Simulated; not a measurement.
# C4H10Si2 at 3 levels of theory: results, times and hardware

C4H10Si2 has 16 atoms, and is taken here as neutral and with spin multiplicity 1. A run at the CCSD(T)/def2-SVP level (142 basis functions) needed 17 s, on 4 threads of an Arm Neoverse V1.

Neighbour distances include: Si–Si 2.65 Å, Si–C 1.87 to 1.91 Å, C–C 1.34 Å, Si–H 1.49 Å. Single points, computed with an electronic-structure code. Hardware for each run: 4 threads of an Arm Neoverse V1.

| Method | Basis | Energy (hartree) | Correlation energy (hartree) | Wall time | Notes |
| --- | --- | --- | --- | --- | --- |
| MP2 | def2-TZVPP (348 functions) | −736.13850 | −0.91195 | 8.1 s | 14 frozen orbitals |
| CCSD(T) | def2-SVP (142 functions) | −735.69229 | −0.84592 | 17 s | 14 frozen orbitals |

No ratio is drawn from the two times, since the runs differ in settings.

Another geometry was used too. Neighbour distances include: Si–Si 2.77 Å, Si–C 1.88 to 1.92 Å, C–C 1.32 Å, Si–H 1.47 Å. Single point, computed with an electronic-structure code. Settings: def2-SVP (142 functions); no search from other starts. r²SCAN-D4 took 1.9 s on 4 threads of an Arm Neoverse V1. Result: energy −736.95578 hartree.

The CCSD(T)/def2-SVP run was launched with `dft run input.yaml --threads 4 --pin off --max-ram 7830MiB --events-out events.jsonl --progress --plain --runs-dir runs`.

Each time is the wall time of a single run on a host shared with other jobs, which makes it rough. The program was a development build of December 2026, and later builds may differ in speed. Unless noted, its times include a search for a lower state from other starts. The results hold for the settings shown, and need not be converged.
